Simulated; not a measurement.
CH3LiTe: results and run times by method

CH3LiTe (SMILES [Li][Te]C) has 6 atoms, and is taken here as neutral and with spin multiplicity 1. A run at the CCSD(T)/def2-TZVPP level (142 basis functions) finished in 26 s, on 2 threads of an Arm Neoverse V2. Every run below took under a minute.

Neighbour distances: C–Te 2.17 Å, Li–Te 2.49 Å, C–H 1.09 Å. Single points, run with an electronic-structure code. Settings: def2-TZVPP (142 functions); core potential. Hardware for each run: 2 threads of an Arm Neoverse V2.

Method     Energy (hartree)  Correlation energy (hartree)  HOMO–LUMO gap (eV)  Wall time  Notes
PBE-D4     −315.41334        –                             –                   1.5 s
r²SCAN-D4  −315.57445        –                             –                   3.0 s
B3LYP-D4   −315.60849        –                             –                   1.9 s
PBE0-D4    −315.44450        –                             3.41                1.8 s
ωB97M-V    −315.43661        –                             –                   7.5 s
CCSD(T)    −314.81398        −0.70033                      –                   26 s       5 frozen orbitals

On like hardware and at like settings, r²SCAN-D4 took about 2.0 times as long as PBE-D4, ωB97M-V about 5.0 times and CCSD(T) about 17 times.

The CCSD(T) run was launched with:
    dft run in.yaml --threads 2 --pin off --events-out ev --progress --plain --max-ram 4352MiB

Times are wall-clock times, each measured once on a shared host, where other jobs can slow it. The program was a development build of December 2026, and later builds may differ in speed. Unless noted, its times include a search for a lower state from other starts. Results belong to these settings; their convergence is not shown here.
